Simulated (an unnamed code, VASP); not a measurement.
Ge9Si11: PBEsol and HSE06

The system is an interface cell of composition Ge9Si11. A run at the HSE06 level (20 atoms, 4×4×1 k mesh) needed 12 s in the unnamed code, on one NVIDIA GB200 GPU and 8 threads of an Arm Neoverse V2.

Cell: 20 atoms, edges of 4.013, 4.013 and 27.020 Å, angles of 90°. Single point with forces, populations and analysis of states, run with the unnamed code. Settings: plane waves to 420 eV with PAW; a 4×4×1 k mesh; no spin polarisation. HSE06 took 12 s on one NVIDIA GB200 GPU and 8 threads of an Arm Neoverse V2. Result: gap 0.25 eV, largest force 0.033 eV/Å.

The cell is the same as above. Single point with forces and stress, computed with VASP 6.6.1. Settings: plane waves to 410 eV with PAW (Ge_d, Si); a 6×6×1 k mesh; no spin polarisation. PBEsol result: no gap, largest force 0.017 eV/Å.

The HSE06 run was launched with:
    dft run in.yaml --threads 8 --pin off --max-ram 118750MiB --runs-dir r --events-out ev --progress --plain --backend cuda --devices 0, --max-vram 170GiB

Each time is the wall time of a single run on a shared host, where other jobs can slow it. Other jobs may have used the GPU too. The unnamed code was a development build of December 2026, and later builds may differ in speed. Gaps lie between the cell's highest filled and lowest empty level on the k mesh. The results hold for the settings shown, and need not be converged.
